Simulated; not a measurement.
# What HF and B3LYP cost for C2H4OS

C2H4OS has 8 atoms, and is taken here with a charge of −1 and with spin multiplicity 2. A run at the B3LYP/6-31G* level (72 basis functions) needed 10 s, on 1 thread of an Intel Xeon Platinum 8488C (Sapphire Rapids).

Neighbour distances include: C–S 1.77 Å, C–O 1.36 Å, C–C 1.33 Å, S–H 1.35 Å. Single points, run with an electronic-structure code. Settings: unrestricted. Each one ran with 1 thread of an Intel Xeon Platinum 8488C (Sapphire Rapids).

| Method | Basis | Energy (hartree) | Wall time |
| --- | --- | --- | --- |
| HF | 3-21G (48 functions) | −547.45208 | 1.6 s |
| B3LYP | 6-31G* (72 functions) | −551.89935 | 10 s |

No cost ratio is given, since the runs differ in settings. The highest filled level lies above zero in at least one run, where the extra charge is then held only by the finite basis.

The B3LYP/6-31G* run was launched with `dft run molecule.yaml --threads 1 --pin off --max-ram 2610MiB --events-out events.jsonl --progress --plain --runs-dir runs`.

Each time is the wall time of a single run on a shared host, where other jobs can slow it. The times of the program are those of a development build of December 2026. Unless noted, its times include a search for a lower state from other starts. The results hold for the settings shown, and need not be converged.
